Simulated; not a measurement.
# What PBE and HSE06 cost for LaHf30O64

The system is a supercell of composition LaHf30O64 with a charge of −4 per cell. A run at the HSE06 level (95 atoms, 1×1×1 k mesh) finished in 50 s, on one NVIDIA H100 GPU and 4 threads of an AMD EPYC 7R13 (Zen 3). Every run below took under a minute.

Cell: 95 atoms, edges of 10.323, 10.425 and 10.705 Å, angles of 90°, 99.7° and 90°, 11.96 Å³ per atom. Single points with forces, run with an electronic-structure code. Settings: spin-polarised; total moment held. Each run used one NVIDIA H100 GPU and 4 threads of an AMD EPYC 7R13 (Zen 3).
- PBE (plane waves to 420 eV with PAW (an earlier set); 1×1×1 shifted mesh): 8.3 s; gap 0.56 eV, largest force 0.038 eV/Å, net moment 1.00 μB
- r²SCAN (plane waves to 500 eV with PAW (an earlier set); 1×1×1 mesh): 12 s; gap 0.99 eV, largest force 0.435 eV/Å, net moment 1.00 μB
- HSE06 (plane waves to 420 eV with PAW (an earlier set); 1×1×1 mesh): 50 s; gap 2.17 eV, largest force 0.608 eV/Å, net moment 1.00 μB

No ratio to PBE is drawn for r²SCAN or HSE06, since the runs differ in settings.

Times are wall-clock times, each measured once on a shared host, where other jobs can slow it. Other jobs may have used the GPU too. The program was a development build of December 2026, and later builds may differ in speed. With spin, its times can include a search for a lower state. Gaps lie between the cell's highest filled and lowest empty level on the k mesh. Results belong to these settings; their convergence is not shown here.
